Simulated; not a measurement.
# C3H8GeNP at 3 levels of theory: results, times and hardware

C3H8GeNP (SMILES C[CH2][GeH]([PH2])[C]#N) has 14 atoms, and is taken here as neutral and with spin multiplicity 1. A run at the CCSD(T)/def2-SVP level (146 basis functions) needed 37 s, on 4 threads of an Arm Neoverse V1. Every run below took under a minute.

Neighbour distances include: Ge–P 2.35 Å, Ge–C 1.95 to 1.98 Å, C–N 1.16 Å, C–C 1.53 Å. Single points, run with an electronic-structure code. Hardware for each run: 4 threads of an Arm Neoverse V1.

| Method | Basis | Energy (hartree) | Correlation energy (hartree) | Wall time | Notes |
| --- | --- | --- | --- | --- | --- |
| MP2 | def2-TZVPP (326 functions) | −2590.00540 | −1.10269 | 11 s | 18 frozen orbitals |
| CCSD(T) | def2-SVP (146 functions) | −2589.32972 | −1.00692 | 37 s | 18 frozen orbitals |

No cost ratio is given, since the runs differ in settings.

Another geometry was used too. Neighbour distances include: Ge–P 2.31 Å, Ge–C 1.93 to 2.01 Å, C–N 1.15 Å, C–C 1.52 Å. Single point, computed with an electronic-structure code. Settings: def2-SVP (146 functions); no search from other starts. r²SCAN-D4 took 2.5 s on 4 threads of an Arm Neoverse V1. Result: energy −2591.60129 hartree.

The CCSD(T)/def2-SVP run was launched with `dft run input.yaml --threads 4 --pin off --max-ram 7830MiB --events-out events.jsonl --progress --plain --runs-dir runs`.

Each time is the wall time of a single run on a host shared with other jobs, which makes it rough. The program was a development build of December 2026, and later builds may differ in speed. Unless noted, its times include a search for a lower state from other starts. The results hold for the settings shown, and need not be converged.
